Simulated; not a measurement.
# CH5GaSn at 2 levels of theory: results, times and hardware

CH5GaSn has 8 atoms, and is taken here as neutral and with spin multiplicity 1. A run at the r²SCAN-D4/def2-SVP level (97 basis functions) finished in 1.6 s, on 2 threads of an Intel Xeon 6975P-C (Granite Rapids). Every run below took under ten seconds.

Neighbour distances: Sn–C 2.19 Å, Ga–C 2.18 Å, Sn–H 1.83 Å, C–H 1.10 to 1.11 Å. No bond of normal length joins CH3GaSn, H and H, which come within 0.81 Å. Single points, computed with an electronic-structure code. Hardware for each run: 2 threads of an Intel Xeon 6975P-C (Granite Rapids).
- r²SCAN-D4 (def2-SVP, 97 functions; no search from other starts; core potential): 1.6 s; energy −2179.94661 hartree, HOMO–LUMO gap 2.18 eV
- HF (STO-3G, 55 functions): 2.0 s; energy −7904.29722 hartree

No ratio is drawn from the two times, since the runs differ in settings.

The r²SCAN-D4/def2-SVP run was launched with `dft run input.yaml --threads 2 --pin off --max-ram 4350MiB --events-out events.jsonl --progress --plain --runs-dir runs`.

Each time is the wall time of a single run on a host shared with other jobs, which makes it rough. The times of the program are those of a development build of December 2026. Unless noted, its times include a search for a lower state from other starts. The results hold for the settings shown, and need not be converged.
